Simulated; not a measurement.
# What PBE and CCSDT(Q) cost for GeSiHO

GeSiHO has 4 atoms, and is taken here as neutral and with spin multiplicity 4, which need not be its ground state. A run at the CCSDT(Q)/cc-pVTZ level (121 basis functions) needed 84 s, on one NVIDIA H100 GPU and 2 threads of an AMD EPYC 7R13 (Zen 3).

Neighbour distances: Ge–Si 2.37 Å, Ge–O 2.06 Å, Si–O 1.59 Å, Ge–H 1.55 Å. Single points, run with an electronic-structure code.

| Method | Basis | Energy (hartree) | Correlation energy (hartree) | Dipole (D) | Wall time | Hardware | Notes |
| --- | --- | --- | --- | --- | --- | --- | --- |
| PBE | cc-pVTZ (121 functions) | −2441.72454 | – | – | 6.5 s | 1 × NVIDIA H100 + 2 threads, AMD EPYC 7R13 (Zen 3) | unrestricted |
| r²SCAN | cc-pVTZ (121 functions) | −2442.19152 | – | 1.23 | 11 s | 1 × NVIDIA H100 + 2 threads, AMD EPYC 7R13 (Zen 3) | unrestricted; also forces |
| HF | cc-pVTZ (121 functions) | −2439.70182 | – | – | 22 s | 1 thread, AMD EPYC 7R13 (Zen 3) | unrestricted |
| B3LYP | cc-pVTZ (121 functions) | −2442.32013 | – | – | 7.0 s | 1 × NVIDIA H100 + 2 threads, AMD EPYC 7R13 (Zen 3) | unrestricted |
| ωB97M-V | cc-pVTZ (121 functions) | −2442.10117 | – | 1.50 | 9.5 s | 1 × NVIDIA H100 + 2 threads, AMD EPYC 7R13 (Zen 3) | unrestricted; also forces |
| ωB97X-V | cc-pVTZ (121 functions) | −2441.97565 | – | – | 8.0 s | 1 × NVIDIA H100 + 2 threads, AMD EPYC 7R13 (Zen 3) | unrestricted |
| B2PLYP | cc-pVTZ (121 functions) | −2441.67780 | – | – | 7.0 s | 1 × NVIDIA H100 + 2 threads, AMD EPYC 7R13 (Zen 3) | 20 frozen orbitals; unrestricted |
| MP2 | 6-31G (53 functions) | −2439.60362 | −0.43614 | – | 49 s | 1 thread, AMD EPYC | no frozen orbitals; restricted open-shell |
| RPA@PBE | cc-pVTZ (121 functions) | −2440.34454 | −0.70421 | – | 12 s | 1 × NVIDIA H100 + 2 threads, AMD EPYC 7R13 (Zen 3) | 20 frozen orbitals; unrestricted |
| CCSD(T) | cc-pVTZ (121 functions) | −2440.14941 | −0.45973 | – | 24 s | 1 × NVIDIA H100 + 2 threads, AMD EPYC 7R13 (Zen 3) | 20 frozen orbitals; restricted open-shell; also forces |
| CCSDT(Q) | cc-pVTZ (121 functions) | −2440.15301 | −0.45115 | – | 84 s | 1 × NVIDIA H100 + 2 threads, AMD EPYC 7R13 (Zen 3) | 20 frozen orbitals; unrestricted |

No ratio to PBE/cc-pVTZ is drawn for the higher levels, because of different hardware or settings or searches for a lower state. A busy host probably lengthened the run of MP2/6-31G.

The CCSDT(Q)/cc-pVTZ run was launched with `dft run in.yaml --threads 2 --pin off --events-out ev --progress --plain --max-ram 24576MiB --backend cuda --devices 0, --max-vram 18GiB`.

Each time is the wall time of a single run on a shared host, where other jobs can slow it. Other jobs may have used the GPU too. The times of the program are those of a development build of December 2026. Unless noted, its times include a search for a lower state from other starts. Results belong to these settings; their convergence is not shown here.
